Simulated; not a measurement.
K2WCl6: results and run times by method

The system is a crystal of composition K2WCl6. A relaxation of cell and atoms at the r²SCAN level (9 atoms, 8×8×8 k mesh) needed 9.7 min, on 1 thread of an Arm Neoverse V1. Every run below took under ten minutes.

Starting cell: 9 atoms, space group Fm-3m, edges of 6.956 Å, angles of 60°, 26.44 Å³ per atom. Relaxations of cell and atoms, computed with an electronic-structure code. Further output: populations. Settings: an 8×8×8 k mesh; spin-polarised. Each run used 1 thread of an Arm Neoverse V1.

Method  Basis        Relaxed volume (Å³/atom)  Gap (eV)  Net moment (μB)  Wall time  Notes
PBE     PAW, 420 eV  28.34                     none      2.00             4.2 min
r²SCAN  PAW, 500 eV  26.54                     none      2.00             9.7 min    also fields on a grid

No ratio is drawn from the two times, since the runs differ in settings.

The r²SCAN run was launched with:
    dft run input.yaml --threads 1 --pin off --max-ram 2560MiB --backend cpu --events-out ev --progress --plain --runs-dir out

Times are wall-clock times, each measured once on a shared host, where other jobs can slow it. The program was a development build of December 2026, and later builds may differ in speed. With spin, its times can include a search for a lower state. Some runs may not have reached the lowest state. Results belong to these settings; their convergence is not shown here.
